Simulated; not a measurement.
# CHILiSi: results and run times by method

CHILiSi (SMILES [Li][SiH]=[C+]I) has 5 atoms, and is taken here with a charge of +1 and with spin multiplicity 1. A run at the CCSD(T)/def2-TZVPP level (156 basis functions) finished in 55 s, on 2 threads of an Arm Neoverse V1. Every run below took under a minute.

Neighbour distances: C–I 1.93 Å, Si–C 1.70 Å, Li–Si 2.56 Å, Si–H 1.50 Å. Single points, computed with an electronic-structure code. Settings: def2-TZVPP (156 functions); core potential. Each one ran with 2 threads of an Arm Neoverse V1.

| Method | Energy (hartree) | Correlation energy (hartree) | HOMO–LUMO gap (eV) | Wall time | Notes |
| --- | --- | --- | --- | --- | --- |
| PBE-D4 | −632.89026 | – | – | 2.5 s |  |
| r²SCAN-D4 | −633.17514 | – | – | 6.0 s |  |
| B3LYP-D4 | −633.23964 | – | – | 3.4 s |  |
| PBE0-D4 | −632.93531 | – | 2.86 | 2.8 s |  |
| ωB97M-V | −633.04604 | – | – | 11 s |  |
| CCSD(T) | −631.99325 | −0.80713 | – | 55 s | 10 frozen orbitals |

At the same numerical settings on the same kind of machine, r²SCAN-D4 took about 2.4 times as long as PBE-D4, ωB97M-V about 4.5 times and CCSD(T) about 22 times.

The CCSD(T) run was launched with `dft run in.yaml --threads 2 --pin off --events-out ev --progress --plain --max-ram 4352MiB`.

Times are wall-clock times, each measured once on a host shared with other jobs, which makes it rough. The program was a development build of December 2026, and later builds may differ in speed. Unless noted, its times include a search for a lower state from other starts. Results belong to these settings; their convergence is not shown here.
